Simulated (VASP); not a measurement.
The cost of calculations on Pd3AlB

The system is a crystal of composition Pd3AlB. A run at the HSE06 level (5 atoms, 3×3×3 k mesh) took 4.0 min in VASP, with 1 MPI rank on an Intel Xeon Platinum 8375C (Ice Lake). Every run below took under five minutes.

Cell: 5 atoms, space group Pm-3m, edges of 3.867 Å, angles of 90°, 11.56 Å³ per atom. Single points with fields on a grid, run with VASP 6.6.1. Settings: no spin polarisation.

Method  Basis                    k mesh  Gap (eV)  Pressure (GPa)  Wall time  Hardware
PBE     PAW (Al, B, Pd), 500 eV  9×9×9   none      57.2            51 s       1 MPI rank, Intel Xeon (Emerald Rapids)
HSE06   PAW (Al, B, Pd), 420 eV  3×3×3   none      51.3            4.0 min    1 MPI rank, Intel Xeon Platinum 8375C (Ice Lake)

No ratio is drawn from the two times, since the runs differ in hardware and settings. The time of HSE06 includes a first step with PBE, which took 5.7 s.

Each step of the HSE06 run was launched with:
    mpirun -np 1 vasp_std > vasp.out

Times are wall-clock times, each measured once on a shared host, where other jobs can slow it. The 3×3×3 mesh is coarse, and a denser one would cost more. Results belong to these settings; their convergence is not shown here.
